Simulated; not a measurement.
What BLYP and CCSD(T) cost for CH5NOZn

CH5NOZn (SMILES C[O][Zn][NH2]) has 9 atoms, and is taken here as neutral and with spin multiplicity 1. A run at the CCSD(T)/def2-TZVPP level (227 basis functions) took 37 s, on 4 threads of an AMD EPYC 9R45 (Zen 5).

Neighbour distances include: Zn–O 1.77 Å, Zn–N 1.81 Å, C–O 1.40 Å, N–H 1.01 Å. Single points, computed with an electronic-structure code. Each one ran with 4 threads of an AMD EPYC 9R45 (Zen 5).

Method      Basis                       Energy (hartree)  Correlation energy (hartree)  HOMO–LUMO gap (eV)  Dipole (D)  Wall time  Notes
BLYP-D4     def2-TZVPP (227 functions)  −1950.61583       –                             4.13                –           0.65 s
revPBE-D4   def2-TZVPP (227 functions)  −1950.41067       –                             4.24                –           0.65 s
B97M-V      def2-TZVPP (227 functions)  −1950.17754       –                             4.59                –           2.2 s
r²SCAN-D4   def2-TZVPP (227 functions)  −1950.46350       –                             4.83                2.06        1.2 s      also forces
HSE06-D4    def2-TZVPP (227 functions)  −1950.11715       –                             5.67                –           1.0 s
PBE0-D4     def2-TZVPP (227 functions)  −1950.12768       –                             6.44                –           0.90 s
r²SCANh-D4  def2-TZVPP (227 functions)  −1950.43698       –                             5.65                –           1.3 s
B2PLYP      def2-TZVPP (227 functions)  −1950.16133       –                             –                   –           1.8 s      12 frozen orbitals
MP2         def2-QZVPP (421 functions)  −1949.24876       −1.22972                      –                   –           6.5 s      12 frozen orbitals
RPA@PBE     def2-TZVPP (227 functions)  −1949.54293       −1.65011                      –                   –           1.9 s      12 frozen orbitals
CCSD(T)     def2-TZVPP (227 functions)  −1949.12480       −1.15735                      –                   –           37 s       12 frozen orbitals

At the same numerical settings on the same kind of machine, B2PLYP/def2-TZVPP took about 0.82 times as long as B97M-V/def2-TZVPP, RPA@PBE/def2-TZVPP about 0.89 times and CCSD(T)/def2-TZVPP about 17 times. A ratio under one can come from fewer iterations or a quieter host. No ratio to B97M-V/def2-TZVPP is drawn for PBE0-D4/def2-TZVPP or MP2/def2-QZVPP, because of different settings or a very short run.

The CCSD(T)/def2-TZVPP run was launched with:
    dft run in.yaml --threads 4 --pin off --events-out ev --progress --plain --max-ram 10444MiB

Each time is the wall time of a single run on a host shared with other jobs, which makes it rough. The program was a development build of December 2026, and later builds may differ in speed. Unless noted, its times include a search for a lower state from other starts. The results hold for the settings shown, and need not be converged.
